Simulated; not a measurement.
# Ba7ScSn8O24: results and run times by method

The system is a supercell of composition Ba7ScSn8O24. A run at the HSE06 level (40 atoms, 1×1×1 shifted k mesh) finished in 50 s, on one NVIDIA H100 GPU and 2 threads of an AMD EPYC 7R13 (Zen 3). Every run below took under a minute.

Cell: 40 atoms, edges of 8.244 Å, angles of 90°, 14.01 Å³ per atom. Single point with forces, populations, fields on a grid and analysis of states, computed with an electronic-structure code. Settings: plane waves to 420 eV with PAW; a 1×1×1 shifted k mesh; spin-polarised; symmetry off. HSE06 took 50 s on one NVIDIA H100 GPU and 2 threads of an AMD EPYC 7R13 (Zen 3). Result: gap 0.50 eV, largest force 0.131 eV/Å, net moment 1.00 μB.

At one k point in this cell, the results of HSE06 may be off.

Starting cell: 40 atoms, edges of 8.244 Å, angles of 90°, 14.01 Å³ per atom. Its atoms' positions may differ from those above. Relaxation of the atoms, run with an electronic-structure code. Further output: populations. Settings: plane waves to 420 eV with PAW; a 1×1×1 shifted k mesh; spin-polarised; symmetry off. PBEsol took 49 s on one NVIDIA H100 GPU and 2 threads of an AMD EPYC 7R13 (Zen 3). Result: gap 0.07 eV, net moment 0.95 μB.

The HSE06 run was launched with `dft run in.yaml --threads 2 --pin off --max-ram 30400MiB --runs-dir r --events-out ev --progress --plain --backend cuda --devices 0, --max-vram 18GiB`.

Times are wall-clock times, each measured once on a shared host, where other jobs can slow it. Other jobs may have used the GPU too. The program was a development build of December 2026, and later builds may differ in speed. With spin, its times can include a search for a lower state. Gaps lie between the cell's highest filled and lowest empty level on the k mesh. The 1×1×1 mesh is coarse, and a denser one would cost more. The results hold for the settings shown, and need not be converged.
